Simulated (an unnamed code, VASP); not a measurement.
# What PBE and HSE06 cost for Ga12NO17

The system is a supercell of composition Ga12NO17 with a charge of −1 per cell. A run at the HSE06 level (30 atoms, 1×1×1 shifted k mesh) finished in 27 s in the unnamed code, on 8 threads of an AMD EPYC 7R43 (Zen 3), building on an earlier run.

Cell: 30 atoms, edges of 9.250, 5.877 and 6.416 Å, angles of 103.3°, 103.9° and 90°, 10.96 Å³ per atom. Single points with forces, run with the unnamed code. Settings: a 1×1×1 shifted k mesh; no spin polarisation. Each one ran with 8 threads of an AMD EPYC 7R43 (Zen 3).

| Method | Basis | Gap (eV) | Largest force (eV/Å) | Wall time | Notes |
| --- | --- | --- | --- | --- | --- |
| LDA | PAW (an earlier set), 420 eV | 4.00 | 0.272 | 3.0 s |  |
| PBE | PAW (an earlier set), 550 eV | 4.10 | 0.022 | 4.5 s |  |
| r²SCAN | PAW (an earlier set), 500 eV | 4.66 | 0.225 | 5.3 s |  |
| HSE06 | PAW (an earlier set), 420 eV | 5.76 | 0.273 | 27 s | started from an earlier run; also populations and analysis of states |

No ratio to PBE is drawn for r²SCAN or HSE06, since the runs differ in settings. The gap is 1.76 eV wider with HSE06 than with LDA. At one k point in this cell, the results of HSE06 may be off.

The cell is the same as above. Single points with forces and stress, computed with VASP 6.6.1. Settings: no spin polarisation.

| Method | Basis | k mesh | Largest force (eV/Å) | Hardware | Notes |
| --- | --- | --- | --- | --- | --- |
| PBE | PAW (Ga_d, N, O), 520 eV | 1×1×1 | 0.483 | 1 MPI rank, Intel Xeon |  |
| r²SCAN | PAW (Ga_d, N, O), 580 eV | 1×1×1 shifted | 0.167 | 1 MPI rank, AMD EPYC (Zen 5) | symmetry off |
| HSE06 | PAW (Ga_d, N, O), 520 eV | 1×1×1 shifted | 0.262 | 1 MPI rank, AMD EPYC (Zen 5) | PRECFOCK = Fast; symmetry off |

The HSE06 (unnamed code) run was launched with `dft run input.yaml --threads 8 --pin off --max-ram 19783MiB --backend cpu --events-out ev --progress --plain --runs-dir out`.

Times are wall-clock times, each measured once on a host shared with other jobs, which makes it rough. The unnamed code was a development build of December 2026, and later builds may differ in speed. Gaps lie between the cell's highest filled and lowest empty level on the k mesh. The 1×1×1 mesh is coarse, and a denser one would cost more. Results belong to these settings; their convergence is not shown here.
